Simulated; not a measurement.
How long does CCSD(T) take for CHBr2?

CHBr2 has 4 atoms, and is taken here with a charge of +1 and with spin multiplicity 1. A run at the CCSD(T)/def2-TZVPP level (141 basis functions) needed 26 s, on 2 threads of an Intel Xeon Platinum 8259CL (Cascade Lake). Every run below took under a minute.

Neighbour distances: C–Br 1.77 to 2.17 Å, Br–H 1.44 Å. Single points, run with an electronic-structure code. Settings: def2-TZVPP (141 functions). Each run used 2 threads of an Intel Xeon Platinum 8259CL (Cascade Lake).

Method     Energy (hartree)  Correlation energy (hartree)  HOMO–LUMO gap (eV)  Wall time  Notes
PBE-D4     −5185.76095       –                             –                   1.3 s
r²SCAN-D4  −5186.51679       –                             –                   3.0 s
B3LYP-D4   −5186.62873       –                             –                   2.0 s
PBE0-D4    −5185.92389       –                             4.28                2.0 s
ωB97M-V    −5186.25990       –                             –                   6.5 s
CCSD(T)    −5183.58383       −0.74846                      –                   26 s       19 frozen orbitals

On like hardware and at like settings, r²SCAN-D4 took about 2.3 times as long as PBE-D4, ωB97M-V about 5.0 times and CCSD(T) about 20 times.

The CCSD(T) run was launched with:
    dft run in.yaml --threads 2 --pin off --events-out ev --progress --plain --max-ram 4352MiB

Each time is the wall time of a single run on a host shared with other jobs, which makes it rough. The program was a development build of December 2026, and later builds may differ in speed. Unless noted, its times include a search for a lower state from other starts. The results hold for the settings shown, and need not be converged.
